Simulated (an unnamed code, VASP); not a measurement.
# What PBE and HSE06 cost for Si2N2O

The system is a crystal of composition Si2N2O. A run at the HSE06 level (10 atoms, 4×4×4 k mesh) needed 40 s in the unnamed code, on 4 threads of an AMD EPYC 9B45 (Zen 5).

Cell: 10 atoms, space group Cmc2_1, edges of 5.226, 5.226 and 4.856 Å, angles of 90°, 90° and 63.5°, 11.87 Å³ per atom. Single points with forces, stress and bands on a path, computed with the unnamed code. Settings: no spin polarisation. Hardware for each run: 4 threads of an AMD EPYC 9B45 (Zen 5).

| Method | Basis | k mesh | Gap (eV) | Pressure (GPa) | Largest force (eV/Å) | Wall time | Notes |
| --- | --- | --- | --- | --- | --- | --- | --- |
| PBE | PAW, 420 eV | 6×6×6 | 5.11 | 5.3 | 0.229 | 3.3 s |  |
| r²SCAN | PAW, 500 eV | 6×6×6 | 5.61 | 0.0 | 0.005 | 4.5 s | also fields on a grid |
| HSE06 | PAW, 420 eV | 4×4×4 | 6.61 | −0.2 | 0.051 | 40 s |  |
| PBE0 | PAW, 420 eV | 4×4×4 | 7.36 | −0.4 | 0.055 | 41 s | also fields on a grid |

No ratio to PBE is drawn for r²SCAN, HSE06 or PBE0, since the runs differ in settings.

Another cell: 10 atoms, space group Cmc2_1, edges of 5.248, 5.248 and 4.867 Å, angles of 90°, 90° and 63.4°, 11.99 Å³ per atom. Single points with forces and stress, computed with VASP 6.6.1. Settings: plane waves to 520 eV with PAW (N, O, Si); a 4×4×4 k mesh; no spin polarisation. Each one ran with 1 MPI rank on an AMD EPYC 9R45 (Zen 5).

| Method | Gap (eV) | Pressure (GPa) | Largest force (eV/Å) | Notes |
| --- | --- | --- | --- | --- |
| PBEsol | 4.94 | 0.1 | 0.007 | also bands on a path |
| r²SCAN | 5.56 | −2.4 | 0.142 | also bands on a path |
| HSE06 | 6.57 | −3.0 | 0.212 | PRECFOCK = Fast; also fields on a grid |

The gap is 1.63 eV wider with HSE06 than with PBEsol.

Starting cell: 10 atoms, space group Cmc2_1, edges of 5.216, 5.216 and 4.849 Å, angles of 90°, 90° and 63.5°, 11.81 Å³ per atom. Relaxations of cell and atoms, run with the unnamed code. Further output: fields on a grid. Settings: a 6×6×6 k mesh; no spin polarisation. Each one ran with 2 threads of an Intel Xeon at 2.5 GHz (Skylake/Cascade Lake).

| Method | Basis | Relaxed volume (Å³/atom) | Gap (eV) | Wall time |
| --- | --- | --- | --- | --- |
| PBE | PAW, 420 eV | 12.18 | 4.91 | 3.2 min |
| r²SCAN | PAW, 500 eV | 11.87 | 5.61 | 4.9 min |

No ratio is drawn from the two times, since the runs differ in settings.

The HSE06 (unnamed code) run was launched with `dft run input.yaml --threads 4 --pin off --max-ram 6451MiB --backend cpu --events-out ev --progress --plain --runs-dir out`.

Times are wall-clock times, each measured once on a shared host, where other jobs can slow it. The times of the unnamed code are those of a development build of December 2026. Gaps are read on the k mesh, which can miss the band edges. The results hold for the settings shown, and need not be converged.
